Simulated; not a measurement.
# Timings for C5H8SeSi: r²SCAN, CCSD(T) and more

C5H8SeSi (SMILES Cc1cc[se]c1[SiH3]) has 15 atoms, and is taken here as neutral and with spin multiplicity 1. A run at the CCSD(T)/def2-SVP level (160 basis functions) needed 2.5 min, on 2 threads of an Intel Xeon at 2.5 GHz (Skylake/Cascade Lake).

Neighbour distances include: C–Se 1.86 to 1.89 Å, Si–C 1.87 Å, C–C 1.37 to 1.51 Å, Si–H 1.49 Å. Single points, computed with an electronic-structure code. Hardware for each run: 2 threads of an Intel Xeon at 2.5 GHz (Skylake/Cascade Lake).

| Method | Basis | Energy (hartree) | Correlation energy (hartree) | Wall time | Notes |
| --- | --- | --- | --- | --- | --- |
| MP2 | def2-TZVPP (357 functions) | −2884.04693 | −1.21663 | 64 s | 19 frozen orbitals |
| CCSD(T) | def2-SVP (160 functions) | −2883.32230 | −1.10399 | 2.5 min | 19 frozen orbitals |

No cost ratio is given, since the runs differ in settings.

Another geometry was used too. Neighbour distances include: C–Se 1.85 to 1.88 Å, Si–C 1.88 Å, C–C 1.36 to 1.49 Å, Si–H 1.46 to 1.47 Å. Single point, computed with an electronic-structure code. Settings: def2-SVP (160 functions); no search from other starts. r²SCAN-D4 took 8.1 s on 2 threads of an Intel Xeon at 2.5 GHz (Skylake/Cascade Lake). Result: energy −2885.70365 hartree, HOMO–LUMO gap 4.47 eV.

The CCSD(T)/def2-SVP run was launched with `dft run input.yaml --threads 2 --pin off --max-ram 5220MiB --events-out events.jsonl --progress --plain --runs-dir runs`.

Times are wall-clock times, each measured once on a shared host, where other jobs can slow it. The times of the program are those of a development build of December 2026. Unless noted, its times include a search for a lower state from other starts. The results hold for the settings shown, and need not be converged.
